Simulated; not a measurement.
# How long does PBE0 take for C4H7BN2O2?

C4H7BN2O2 (SMILES Cn1ccnc1B(O)O) has 16 atoms, and is taken here as neutral and with spin multiplicity 3, which need not be its ground state. A run at the PBE0/def2-SVPD level (242 basis functions) needed 16 s, on 4 threads of an Arm Neoverse V2. Every run below took under a minute.

Neighbour distances include: C–N 1.34 to 1.45 Å, B–O 1.36 to 1.37 Å, C–C 1.38 Å, B–C 1.56 Å. Single point, computed with an electronic-structure code. Settings: def2-SVPD (242 functions); unrestricted. PBE0 took 16 s on 4 threads of an Arm Neoverse V2. Result: energy −440.63128 hartree.

Another geometry was used too. Neighbour distances include: C–N 1.33 to 1.43 Å, B–O 1.36 Å, C–C 1.37 Å, B–C 1.56 Å. Single point, run with an electronic-structure code. Settings: def2-SVP (161 functions); unrestricted; no search from other starts. r²SCAN-D4 took 4.2 s on 4 threads of an Arm Neoverse V2. Result: energy −440.85204 hartree.

The PBE0/def2-SVPD run was launched with `dft run input.yaml --threads 4 --pin off --max-ram 7830MiB --events-out events.jsonl --progress --plain --runs-dir runs`.

Each time is the wall time of a single run on a shared host, where other jobs can slow it. The times of the program are those of a development build of December 2026. Unless noted, its times include a search for a lower state from other starts. Results belong to these settings; their convergence is not shown here.
